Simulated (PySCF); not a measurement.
# Timings for C5H5O: HCTH407 and PBE0

C5H5O (SMILES CC#CC=C[O-]) has 11 atoms, and is taken here with a charge of −1 and with spin multiplicity 1. An NMR calculation at the PBE0/pcSseg-1 level (127 basis functions) finished in 8.8 s in PySCF, on 1 thread of an Arm Neoverse V1. Every run below took under ten seconds.

Neighbour distances: C–O 1.25 Å, C–C 1.21 to 1.46 Å, C–H 1.09 to 1.14 Å. NMR calculations with field gradients, computed with PySCF 2.14.0 (with in-house routines). Settings: density fitting. Each one ran with 1 thread of an Arm Neoverse V1.

| Method | Basis | Mean C shielding (ppm) | Mean H shielding (ppm) | HOMO–LUMO gap (eV) | Wall time | Notes |
| --- | --- | --- | --- | --- | --- | --- |
| HCTH407 | pcSseg-0 (64 functions) | 105.7 | 29.68 | 3.67 | 7.4 s | also a triplet excitation |
| PBE0 | pcSseg-1 (127 functions) | 102.9 | 28.19 | 5.01 | 8.8 s |  |

No ratio is drawn from the two times, since the runs differ in settings.

Times are wall-clock times, each measured once on a shared host, where other jobs can slow it. The results hold for the settings shown, and need not be converged.
